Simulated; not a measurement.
W18AsS35 at 4 levels of theory: results, times and hardware

The system is a supercell of composition W18AsS35 with a charge of +1 per cell. A run at the HSE06 level (54 atoms, 1×1×1 shifted k mesh) finished in 25 s, on one NVIDIA H100 GPU and 2 threads of an AMD EPYC 7R13 (Zen 3), building on an earlier run. Every run below took under a minute.

Cell: 54 atoms, edges of 9.381, 9.381 and 12.165 Å, angles of 90°, 90° and 120°, 17.17 Å³ per atom. Single points with forces, computed with an electronic-structure code. Settings: a 1×1×1 shifted k mesh; no spin polarisation. Hardware for each run: one NVIDIA H100 GPU and 2 threads of an AMD EPYC 7R13 (Zen 3).

Method  Basis                         Gap (eV)  Largest force (eV/Å)  Wall time  Notes
LDA     PAW (an earlier set), 420 eV  0.19      0.458                 2.0 s
PBE     PAW (an earlier set), 550 eV  0.19      0.036                 4.1 s
r²SCAN  PAW (an earlier set), 500 eV  0.23      0.502                 3.9 s
HSE06   PAW (an earlier set), 420 eV  –         0.574                 25 s       started from an earlier run; also populations and analysis of states

No ratio to PBE is drawn for r²SCAN or HSE06, since the runs differ in settings. At one k point in this cell, the results of HSE06 may be off.

Each time is the wall time of a single run on a host shared with other jobs, which makes it rough. Other jobs may have used the GPU too. The times of the program are those of a development build of December 2026. Gaps lie between the cell's highest filled and lowest empty level on the k mesh. The 1×1×1 mesh is coarse, and a denser one would cost more. The results hold for the settings shown, and need not be converged.
